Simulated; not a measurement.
# The cost of calculations on Si5H4

Si5H4 has 9 atoms, and is taken here with a charge of +1 and with spin multiplicity 2. A run at the PBE0-D4/def2-TZVP level (209 basis functions) finished in 11 s, on 4 threads of an Arm Neoverse V2.

Neighbour distances: Si–Si 2.29 to 2.60 Å, Si–H 1.51 to 1.55 Å. Single points, computed with an electronic-structure code. Settings: def2-TZVP (209 functions); unrestricted; no search from other starts. Hardware for each run: 4 threads of an Arm Neoverse V2.

| Method | Energy (hartree) | Wall time | Notes |
| --- | --- | --- | --- |
| PBE-D4 | −1448.82564 | 4.7 s | started from an earlier run |
| PBE0-D4 | −1448.94506 | 11 s |  |
| r²SCAN0-D4 | −1449.38247 | 18 s | started from an earlier run |

No ratio to PBE-D4 is drawn for PBE0-D4 or r²SCAN0-D4, because of different settings or a start from an earlier run.

The PBE0-D4 run was launched with `dft run in.yaml --threads 4 --pin off --events-out ev --progress --plain --max-ram 4787MiB`.

Each time is the wall time of a single run on a shared host, where other jobs can slow it. The times of the program are those of a development build of December 2026. The results hold for the settings shown, and need not be converged.
